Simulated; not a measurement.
# Timings for SeS4: PBE, CCSD(T) and more

SeS4 has 5 atoms, and is taken here with a charge of +1 and with spin multiplicity 2. A run at the CCSD(T)/def2-SVP level (104 basis functions) needed 18 s, on 4 threads of an Arm Neoverse V1, building on an earlier run. Every run below took under a minute.

Neighbour distances: Se–S 2.20 Å, S–S 1.89 to 2.47 Å. Single points, computed with an electronic-structure code. Settings: unrestricted; no search from other starts. Each run used 4 threads of an Arm Neoverse V1.

| Method | Basis | Energy (hartree) | Correlation energy (hartree) | Wall time | Notes |
| --- | --- | --- | --- | --- | --- |
| PBE-D4 | def2-TZVP (196 functions) | −3993.07513 | – | 4.0 s | started from an earlier run; also forces |
| r²SCAN-D4 | def2-TZVP (196 functions) | −3993.96080 | – | 11 s | started from an earlier run |
| HF | STO-3G (54 functions) | −3946.01242 | – | 0.75 s |  |
| BHLYP-D4 | def2-TZVP (196 functions) | −3994.02126 | – | 13 s | started from an earlier run |
| PBE0-D4 | def2-TZVP (196 functions) | −3993.23223 | – | 18 s | started from an earlier run |
| ωB97M-V | def2-TZVP (196 functions) | −3993.82807 | – | 57 s | started from an earlier run |
| PBE-QIDH | def2-TZVP (196 functions) | −3992.52632 | – | 13 s | 29 frozen orbitals; started from an earlier run |
| MP2 | def2-TZVP (196 functions) | −3990.57839 | −0.90446 | 8.0 s | 29 frozen orbitals; started from an earlier run |
| CCSD(T) | def2-SVP (104 functions) | −3989.61866 | −0.81841 | 18 s | 29 frozen orbitals; started from an earlier run |

No ratio to PBE-D4/def2-TZVP is drawn for the higher levels, since the runs differ in settings. ⟨S²⟩ of the unrestricted determinant reaches 2.07, against 0.75 for a pure spin state. The T1 diagnostic reaches 0.053, so coupled cluster is less dependable here than usual.

The CCSD(T)/def2-SVP run was launched with `dft run in.yaml --threads 4 --pin off --events-out ev --progress --plain --max-ram 4787MiB`.

Times are wall-clock times, each measured once on a host shared with other jobs, which makes it rough. The program was a development build of December 2026, and later builds may differ in speed. Results belong to these settings; their convergence is not shown here.
